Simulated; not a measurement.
# Timings for AlBSnSiH2: HF and r²SCAN

AlBSnSiH2 has 6 atoms, and is taken here as neutral and with spin multiplicity 1. A run at the r²SCAN-D4/def2-SVP level (86 basis functions) needed 1.8 s, on 1 thread of an Intel Xeon 6975P-C (Granite Rapids).

Neighbour distances include: Sn–Si 2.82 Å, Al–Sn 2.59 Å, B–Sn 2.35 Å, Al–Si 2.42 Å. Single points, run with an electronic-structure code. Each run used 1 thread of an Intel Xeon 6975P-C (Granite Rapids).
- r²SCAN-D4 (def2-SVP, 86 functions; no search from other starts; core potential): 1.8 s; energy −772.01225 hartree, HOMO–LUMO gap 0.45 eV
- HF (STO-3G, 52 functions): 1.1 s; energy −6513.25241 hartree

No ratio is drawn from the two times, since the runs differ in settings.

The r²SCAN-D4/def2-SVP run was launched with `dft run input.yaml --threads 1 --pin off --max-ram 2610MiB --events-out events.jsonl --progress --plain --runs-dir runs`.

Times are wall-clock times, each measured once on a shared host, where other jobs can slow it. The program was a development build of December 2026, and later builds may differ in speed. Unless noted, its times include a search for a lower state from other starts. The results hold for the settings shown, and need not be converged.
